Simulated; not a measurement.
# B4PbO2 at 7 levels of theory: results, times and hardware

B4PbO2 has 7 atoms, and is taken here as neutral and with spin multiplicity 1. A run at the PBE0-D4/def2-SVPD level (158 basis functions) needed 3.8 s, on 4 threads of an Arm Neoverse N1. Every run below took under a minute.

Neighbour distances: B–Pb 2.42 to 2.77 Å, B–O 1.21 to 1.22 Å, B–B 1.48 to 1.62 Å. Single points, computed with an electronic-structure code. Settings: core potential. Hardware for each run: 4 threads of an Arm Neoverse N1.

| Method | Basis | Energy (hartree) | Wall time | Notes |
| --- | --- | --- | --- | --- |
| LDA | def2-TZVPPD | −440.47788 | 3.8 s |  |
| PBE-D4 | def2-TZVPPD | −442.62672 | 6.5 s |  |
| r²SCAN-D4 | def2-TZVPPD | −442.84382 | 10 s |  |
| B3LYP-D4 | def2-TZVPPD | −442.98240 | 9.8 s |  |
| PBE0-D4 | def2-SVPD (158 functions) | −442.31354 | 3.8 s |  |
| ωB97M-V | def2-TZVPPD | −442.73916 | 28 s |  |
| B2PLYP | def2-TZVPPD | −442.48113 | 29 s | 10 frozen orbitals |

On like hardware and at like settings, r²SCAN-D4/def2-TZVPPD took about 1.6 times as long as PBE-D4/def2-TZVPPD, ωB97M-V/def2-TZVPPD about 4.4 times and B2PLYP/def2-TZVPPD about 4.4 times. No ratio to PBE-D4/def2-TZVPPD is drawn for PBE0-D4/def2-SVPD, since the runs differ in settings.

The PBE0-D4/def2-SVPD run was launched with `dft run input.yaml --threads 4 --pin off --max-ram 10240MiB --backend cpu --events-out ev --progress --plain --runs-dir out`.

Times are wall-clock times, each measured once on a shared host, where other jobs can slow it. The times of the program are those of a development build of December 2026. Unless noted, its times include a search for a lower state from other starts. The results hold for the settings shown, and need not be converged.
